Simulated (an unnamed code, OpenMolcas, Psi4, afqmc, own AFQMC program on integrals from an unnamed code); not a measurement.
# Timings for GaH2OF: PBE and more

GaH2OF (SMILES [OH][GaH][F]) has 5 atoms, and is taken here as neutral and with spin multiplicity 1.

Neighbour distances: Ga–F 1.75 Å, Ga–O 1.77 Å, Ga–H 1.54 Å, O–H 0.96 Å. Single points, run with the unnamed code. Settings: cc-pVDZ (65 functions). Each one ran with 1 thread of an Intel Xeon 6975P-C (Granite Rapids).

| Method | Energy (hartree) | Correlation energy (hartree) | HOMO–LUMO gap (eV) | Wall time | Notes |
| --- | --- | --- | --- | --- | --- |
| PBE | −2100.68440 | – | 5.84 | 2.2 s |  |
| SVWN5 | −2096.95186 | – | 5.79 | 1.6 s |  |
| r²SCAN | −2101.06646 | – | 6.53 | 4.2 s |  |
| HF | −2098.75290 | – | 14.94 | 1.2 s |  |
| HSE06 | −2100.71805 | – | 7.55 | 2.7 s |  |
| PBE0 | −2100.72569 | – | 8.33 | 2.5 s |  |
| ωB97M-V | −2101.00248 | – | 12.44 | 17 s |  |
| B2PLYP | −2100.61297 | – | – | 3.9 s | 11 frozen orbitals |
| MP2 | −2099.21827 | −0.46537 | – | 1.3 s | 11 frozen orbitals |
| RPA@PBE | −2099.42302 | −0.71863 | – | 3.6 s | 11 frozen orbitals |
| CCSD(T) | −2099.24122 | −0.48832 | – | 3.9 s | 11 frozen orbitals |

With matching settings and hardware, ωB97M-V took about 7.5 times as long as PBE, B2PLYP about 1.7 times and MP2 about 0.59 times. A ratio under one can come from fewer iterations or a quieter host. No ratio to PBE is drawn for RPA@PBE or CCSD(T), because of different settings or searches for a lower state. MP2 gives 95 % of the correlation energy of CCSD(T).

Another geometry was used too. Neighbour distances: Ga–F 1.75 Å, Ga–O 1.77 Å, Ga–H 1.55 Å, O–H 0.96 Å. Single point, computed with afqmc (an in-house AFQMC program). Settings: def2-TZVP (122 functions); 18 correlated electrons; integrals made beforehand. AFQMC/CISD (phaseless, with the CISD trial state; statistical error 0.26 millihartree) result: energy −2099.46531 hartree.

Neighbour distances: Ga–F 1.75 Å, Ga–O 1.77 Å, Ga–H 1.54 Å, O–H 0.96 Å. Single points, computed with Psi4 1.11. Settings: cc-pVDZ (65 functions).

| Method | Energy (hartree) | Correlation energy (hartree) | HOMO–LUMO gap (eV) | Dipole (D) | Notes |
| --- | --- | --- | --- | --- | --- |
| PBE | −2100.68440 | – | 5.84 | 3.14 | also forces |
| r²SCAN | −2101.06642 | – | 6.53 | 3.32 |  |
| HF | −2098.75290 | – | 14.94 | 3.85 | also forces |
| HSE06 | −2100.73904 | – | 7.51 | 3.40 | also forces |
| B2PLYP | −2100.61298 | – | – | – | 11 frozen orbitals; density fitting for correlation |
| MP2 | −2099.21827 | −0.46537 | – | – | 11 frozen orbitals |
| MP3 | −2099.21935 | −0.46645 | – | – | 11 frozen orbitals |
| CCSD | −2099.23127 | −0.47837 | – | – | 11 frozen orbitals |

MP2 gives 97 % of the correlation energy of CCSD.

The geometry is the same as just above. Single points, computed with OpenMolcas 26.06. Settings: cc-pVDZ (65 functions). Each one ran with 1 thread of an Intel Xeon 6975P-C (Granite Rapids).

| Method | Energy (hartree) | Correlation energy (hartree) | HOMO–LUMO gap (eV) | Dipole (D) | Notes |
| --- | --- | --- | --- | --- | --- |
| PBE | −2100.68440 | – | 5.84 | 3.14 | also forces |
| r²SCAN | −2101.06638 | – | 6.53 | 3.32 | also forces |
| HF | −2098.75290 | – | 14.94 | 3.85 | also forces |
| PBE0 | −2100.72568 | – | 8.33 | 3.40 | also forces |
| B2PLYP | −2100.61296 | – | – | – | 11 frozen orbitals |
| MP2 | −2099.21827 | −0.46537 | – | – | 11 frozen orbitals |
| CCSD(T) | −2099.24122 | −0.48832 | – | – | 11 frozen orbitals |

MP2 gives 95 % of the correlation energy of CCSD(T).

The AFQMC/CISD/def2-TZVP run was launched with `afqmc ham --method phaseless --trial cisd --walkers 3000 --populations 20 --least-time 60 --time-step 0.005 --steps-per-block 50 --equilibration-blocks 28 --max-blocks 4000 --target-error 0.00026 --factor-cut 1e-05 --seed 4154 --release-times 0.24,0.51,0.99,1.5 --release-step 0.03 --release-every 4 --taylor-order 6`.

Times are wall-clock times, each measured once on a host shared with other jobs, which makes it rough. The unnamed code was a development build of December 2026, and later builds may differ in speed. Unless noted, its times include a search for a lower state from other starts. The results hold for the settings shown, and need not be converged.
